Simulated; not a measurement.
# How long does CCSD(T) take for AlH4SO?

AlH4SO has 7 atoms, and is taken here with a charge of +1 and with spin multiplicity 1. A run at the CCSD(T)/def2-TZVPP level (171 basis functions) needed 16 s, on 2 threads of an Arm Neoverse V2. Every run below took under a minute.

Neighbour distances: Al–O 2.09 Å, S–H 1.35 Å, O–H 0.97 Å. No bond of normal length joins AlH2O and H2S, which come within 2.84 Å. Single points, run with an electronic-structure code. Settings: def2-TZVPP (171 functions). Each run used 2 threads of an Arm Neoverse V2.
- PBE-D4: 1.4 s; energy −717.69428 hartree
- r²SCAN-D4: 2.5 s; energy −717.98038 hartree
- B3LYP-D4: 1.8 s; energy −718.13435 hartree
- PBE0-D4: 1.6 s; energy −717.74727 hartree, HOMO–LUMO gap 5.25 eV
- ωB97M-V: 5.5 s; energy −718.01634 hartree
- CCSD(T) (11 frozen orbitals): 16 s; energy −717.04348 hartree, correlation energy −0.55069 hartree

On like hardware and at like settings, r²SCAN-D4 took about 1.9 times as long as PBE-D4, ωB97M-V about 4.1 times and CCSD(T) about 11 times.

The CCSD(T) run was launched with `dft run in.yaml --threads 2 --pin off --events-out ev --progress --plain --max-ram 4352MiB`.

Times are wall-clock times, each measured once on a host shared with other jobs, which makes it rough. The times of the program are those of a development build of December 2026. Unless noted, its times include a search for a lower state from other starts. The results hold for the settings shown, and need not be converged.
